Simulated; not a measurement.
# Timings for CH8ClSi3: HF and r²SCAN

CH8ClSi3 (SMILES C[Si+]([SiH3])[SiH2]Cl) has 13 atoms, and is taken here with a charge of +1 and with spin multiplicity 1. A run at the r²SCAN-D4/def2-SVP level (126 basis functions) needed 1.5 s, on 2 threads of an Intel Xeon 6975P-C (Granite Rapids).

Neighbour distances include: Si–Cl 2.00 Å, Si–Si 2.39 Å, Si–C 1.90 Å, Si–H 1.46 to 1.47 Å. Single points, run with an electronic-structure code. Each run used 2 threads of an Intel Xeon 6975P-C (Granite Rapids).

| Method | Basis | Energy (hartree) | HOMO–LUMO gap (eV) | Wall time | Notes |
| --- | --- | --- | --- | --- | --- |
| r²SCAN-D4 | def2-SVP (126 functions) | −1370.75453 | 2.57 | 1.5 s | no search from other starts |
| HF | STO-3G (49 functions) | −1353.35352 | – | 0.22 s |  |

No ratio is drawn from the two times, since the runs differ in settings.

The r²SCAN-D4/def2-SVP run was launched with `dft run input.yaml --threads 2 --pin off --max-ram 4350MiB --events-out events.jsonl --progress --plain --runs-dir runs`.

Times are wall-clock times, each measured once on a host shared with other jobs, which makes it rough. The times of the program are those of a development build of December 2026. Unless noted, its times include a search for a lower state from other starts. The results hold for the settings shown, and need not be converged.
